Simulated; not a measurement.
# CH3BClSi at 6 levels of theory: results, times and hardware

CH3BClSi has 7 atoms, and is taken here with a charge of −1 and with spin multiplicity 1. A run at the CCSD(T)/def2-TZVPPD level (224 basis functions) took 92 s, on 2 threads of an Intel Xeon Platinum 8259CL (Cascade Lake). Every run below took under five minutes.

Neighbour distances include: B–Cl 1.84 Å, Si–C 1.79 Å, B–C 1.47 Å, Si–H 1.56 Å. Single points, run with an electronic-structure code. Settings: def2-TZVPPD (224 functions). Each run used 2 threads of an Intel Xeon Platinum 8259CL (Cascade Lake).

| Method | Energy (hartree) | Correlation energy (hartree) | HOMO–LUMO gap (eV) | Wall time | Notes |
| --- | --- | --- | --- | --- | --- |
| PBE-D4 | −814.11708 | – | – | 3.7 s |  |
| r²SCAN-D4 | −814.44351 | – | – | 7.0 s |  |
| B3LYP-D4 | −814.60039 | – | – | 6.0 s |  |
| PBE0-D4 | −814.18842 | – | 4.01 | 6.0 s |  |
| ωB97M-V | −814.46898 | – | – | 16 s |  |
| CCSD(T) | −813.45110 | −0.65458 | – | 92 s | 12 frozen orbitals |

On like hardware and at like settings, r²SCAN-D4 took about 1.9 times as long as PBE-D4, ωB97M-V about 4.2 times and CCSD(T) about 25 times.

The CCSD(T) run was launched with `dft run in.yaml --threads 2 --pin off --events-out ev --progress --plain --max-ram 4352MiB`.

Times are wall-clock times, each measured once on a host shared with other jobs, which makes it rough. The times of the program are those of a development build of December 2026. Unless noted, its times include a search for a lower state from other starts. Results belong to these settings; their convergence is not shown here.
